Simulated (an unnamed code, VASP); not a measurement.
# Timings for CaPbCl6: PBEsol and r²SCAN

The system is a crystal of composition CaPbCl6. A relaxation of cell and atoms at the r²SCAN+rVV10 level (8 atoms, 4×4×4 k mesh) needed 2.3 h in VASP, with 1 MPI rank on an Intel Xeon Platinum 8481C (Sapphire Rapids).

Starting cell: 8 atoms, space group R-3, edges of 7.044 Å, angles of 54.5°, 26.90 Å³ per atom. Relaxation of cell and atoms, run with VASP 6.6.1. Settings: plane waves to 550 eV with PAW (Ca_sv, Cl, Pb_d); a 4×4×4 k mesh; no spin polarisation. r²SCAN+rVV10 took 2.3 h with 1 MPI rank on an Intel Xeon Platinum 8481C (Sapphire Rapids). Result: relaxed volume 26.74 Å³/atom, gap 1.88 eV.

The time of r²SCAN+rVV10 includes a first relaxation with PBE, which took 29 min.

Starting cell: 8 atoms, space group P1, edges of 6.867, 6.968 and 7.043 Å, angles of 55°, 54.2° and 54.6°, 26.04 Å³ per atom. Relaxation of cell and atoms, run with the unnamed code. Settings: plane waves to 420 eV with PAW; a 4×4×4 k mesh; no spin polarisation. PBEsol result: relaxed volume 26.91 Å³/atom, gap 1.51 eV.

Each step of the r²SCAN+rVV10 run was launched with `mpirun -np 1 vasp_std > vasp.out`.

Times are wall-clock times, each measured once on a shared host, where other jobs can slow it. Gaps are read on the k mesh, which can miss the band edges. The results hold for the settings shown, and need not be converged.
